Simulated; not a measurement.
CH4B2Si: results and run times by method

CH4B2Si (SMILES BB=C=[SiH2]) has 8 atoms, and is taken here as neutral and with spin multiplicity 1. A run at the CCSD(T)/def2-TZVPP level (191 basis functions) finished in 28 s, on 2 threads of an Arm Neoverse V2.

Neighbour distances include: Si–C 1.68 Å, B–C 1.36 Å, B–B 1.63 Å, Si–H 1.48 Å. Single points, run with an electronic-structure code. Settings: def2-TZVPP (191 functions). Each one ran with 2 threads of an Arm Neoverse V2.

Method     Energy (hartree)  Correlation energy (hartree)  HOMO–LUMO gap (eV)  Wall time  Notes
PBE-D4     −379.32285        –                             –                   1.6 s
r²SCAN-D4  −379.52186        –                             –                   3.0 s
B3LYP-D4   −379.65703        –                             –                   2.0 s
PBE0-D4    −379.36142        –                             4.31                2.0 s
ωB97M-V    −379.53573        –                             –                   7.0 s
CCSD(T)    −378.92810        −0.52104                      –                   28 s       8 frozen orbitals

At the same numerical settings on the same kind of machine, r²SCAN-D4 took about 1.9 times as long as PBE-D4, ωB97M-V about 4.4 times and CCSD(T) about 18 times.

The CCSD(T) run was launched with:
    dft run in.yaml --threads 2 --pin off --events-out ev --progress --plain --max-ram 4352MiB

Each time is the wall time of a single run on a host shared with other jobs, which makes it rough. The times of the program are those of a development build of December 2026. Unless noted, its times include a search for a lower state from other starts. The results hold for the settings shown, and need not be converged.
